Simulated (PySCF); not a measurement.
The cost of calculations on C7H8N2

C7H8N2 (SMILES CCc1ccc(C#N)[nH]1) has 17 atoms, and is taken here as neutral and with spin multiplicity 1. An NMR calculation at the PBE0/pcSseg-1 level (193 basis functions) finished in 35 s in PySCF, on 1 thread of an Arm Neoverse V1.

Neighbour distances: C–N 1.15 to 1.37 Å, C–C 1.38 to 1.53 Å, N–H 1.01 Å, C–H 1.07 to 1.09 Å. NMR calculations with field gradients, computed with PySCF 2.14.0 (with in-house routines). Settings: density fitting. Each run used 1 thread of an Arm Neoverse V1.

Method  Basis                     Mean C shielding (ppm)  Mean H shielding (ppm)  HOMO–LUMO gap (eV)  Wall time  Notes
BP86    STO-3G (53 functions)     156.9                   29.72                   4.76                12 s       also a triplet excitation
PBE0    pcSseg-1 (193 functions)  93.3                    27.98                   5.96                35 s       also fields on a grid

No cost ratio is given, since the runs differ in settings.

Times are wall-clock times, each measured once on a host shared with other jobs, which makes it rough. The results hold for the settings shown, and need not be converged.
